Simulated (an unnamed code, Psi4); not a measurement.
# Timings for BeH2O2: PBE and more

BeH2O2 has 5 atoms, and is taken here as neutral and with spin multiplicity 3, which need not be its ground state.

Neighbour distances: Be–O 1.43 Å, O–H 0.95 Å. Single points, computed with the unnamed code. Settings: unrestricted. Each one ran with 4 threads of an Arm Neoverse V1.
- PBE-D4 (def2-TZVP, 93 functions; no search from other starts; started from an earlier run): 0.70 s; energy −166.15978 hartree
- r²SCAN-D4 (def2-TZVP, 93 functions; no search from other starts; started from an earlier run): 1.6 s; energy −166.25573 hartree
- B3LYP-D3(BJ) (6-31G*, 46 functions): 2.5 s; energy −166.24595 hartree
- PBE0-D4 (def2-TZVP, 93 functions; no search from other starts): 1.6 s; energy −166.14348 hartree

No ratio to PBE-D4/def2-TZVP is drawn for r²SCAN-D4/def2-TZVP, B3LYP-D3(BJ)/6-31G* or PBE0-D4/def2-TZVP, because of different settings or a start from an earlier run.

Another geometry was used too. Neighbour distances: Be–O 1.38 Å, O–H 0.94 Å. Single points, computed with Psi4 1.11. Settings: def2-TZVP (93 functions); unrestricted. Each one ran with 1 thread of an Intel Xeon Platinum 8488C (Sapphire Rapids).
- M06-2X (also forces): energy −166.23919 hartree, dipole 0.02 D
- B2PLYP (2 frozen orbitals; density fitting for correlation): energy −166.21007 hartree

The B2PLYP/def2-TZVP run was launched with `psi4 beh2o2.dat beh2o2.out -n 1`.

Times are wall-clock times, each measured once on a host shared with other jobs, which makes it rough. The unnamed code was a development build of December 2026, and later builds may differ in speed. Unless noted, its times include a search for a lower state from other starts. Results belong to these settings; their convergence is not shown here.
